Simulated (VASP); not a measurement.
# How long does r²SCAN take for AgAl3?

The system is a crystal of composition AgAl3. A relaxation of cell and atoms at the r²SCAN level (4 atoms, 6×6×6 k mesh) needed 89 s in VASP, with 1 MPI rank on an Intel Xeon 6975P-C (Granite Rapids). Every run below took under five minutes.

Starting cell: 4 atoms, space group Pm-3m, edges of 4.082 Å, angles of 90°, 17.00 Å³ per atom. Relaxations of cell and atoms, computed with VASP 6.6.1. Settings: plane waves to 600 eV with PAW (Ag, Al); no spin polarisation.

| Method | k mesh | Relaxed volume (Å³/atom) | Gap (eV) | Wall time | Hardware |
| --- | --- | --- | --- | --- | --- |
| PBEsol-D4 | 11×11×11 | 16.03 | none | 85 s | 1 MPI rank, Intel Xeon Platinum 8488C (Sapphire Rapids) |
| r²SCAN | 6×6×6 | 16.40 | none | 89 s | 1 MPI rank, Intel Xeon 6975P-C (Granite Rapids) |

No cost ratio is given, since the runs differ in hardware and settings. The time of r²SCAN includes a first step with PBE, which took 6.6 s.

Each step of the r²SCAN run was launched with `mpirun -np 1 vasp_std > vasp.out`.

Times are wall-clock times, each measured once on a shared host, where other jobs can slow it. Results belong to these settings; their convergence is not shown here.
